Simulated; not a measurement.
# How long does HSE06 take for Si127Sb?

The system is a supercell of composition Si127Sb. A run at the HSE06 level (128 atoms, 1×1×1 shifted k mesh) needed 2.2 min, on one NVIDIA GB200 GPU and 8 threads of an Arm Neoverse V2.

Cell: 128 atoms, edges of 15.366 Å, angles of 60°, 20.04 Å³ per atom. Single points with forces, populations and analysis of states, computed with an electronic-structure code. Settings: a 1×1×1 shifted k mesh; spin-polarised; symmetry off. Each one ran with one NVIDIA GB200 GPU and 8 threads of an Arm Neoverse V2.

| Method | Basis | Gap (eV) | Largest force (eV/Å) | Net moment (μB) | Wall time |
| --- | --- | --- | --- | --- | --- |
| r²SCAN | PAW, 500 eV | 0.06 | 0.056 | 0.89 | 17 s |
| HSE06 | PAW, 420 eV | – | 0.091 | – | 2.2 min |

No cost ratio is given, since the runs differ in settings. At one k point in this cell, the results of HSE06 may be off.

The HSE06 run was launched with `dft run in.yaml --threads 8 --pin off --max-ram 118750MiB --runs-dir r --events-out ev --progress --plain --backend cuda --devices 0, --max-vram 170GiB`.

Times are wall-clock times, each measured once on a shared host, where other jobs can slow it. Other jobs may have used the GPU too. The times of the program are those of a development build of December 2026. With spin, its times can include a search for a lower state. Gaps lie between the cell's highest filled and lowest empty level on the k mesh. Results belong to these settings; their convergence is not shown here.
